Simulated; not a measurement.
# La2Te3: results and run times by method

The system is a crystal of composition La2Te3. A run at the r²SCAN level (5 atoms, 8×8×8 k mesh) needed 56 s, on 1 thread of an Intel Xeon 6975P-C (Granite Rapids). Every run below took under five minutes.

Cell: 5 atoms, space group Immm, edges of 8.218 Å, angles of 147.3°, 134.3° and 57.3°, 42.57 Å³ per atom. Single points with forces and stress, computed with an electronic-structure code. Settings: an 8×8×8 k mesh; no spin polarisation. Each one ran with 1 thread of an Intel Xeon 6975P-C (Granite Rapids).

| Method | Basis | Gap (eV) | Pressure (GPa) | Largest force (eV/Å) | Wall time | Notes |
| --- | --- | --- | --- | --- | --- | --- |
| PBE | PAW, 420 eV | 1.23 | 0.0 | 0.009 | 2.2 min | also bands on a path, DOS, Bader charges, populations and fields on a grid |
| r²SCAN | PAW, 500 eV | 1.53 | 0.0 | 0.014 | 56 s |  |

No ratio is drawn from the two times, since the runs differ in settings.

The r²SCAN run was launched with `dft run input.yaml --threads 1 --pin off --max-ram 2560MiB --backend cpu --events-out ev --progress --plain --runs-dir out`.

Times are wall-clock times, each measured once on a host shared with other jobs, which makes it rough. The program was a development build of December 2026, and later builds may differ in speed. Gaps are read on the k mesh, which can miss the band edges. The results hold for the settings shown, and need not be converged.
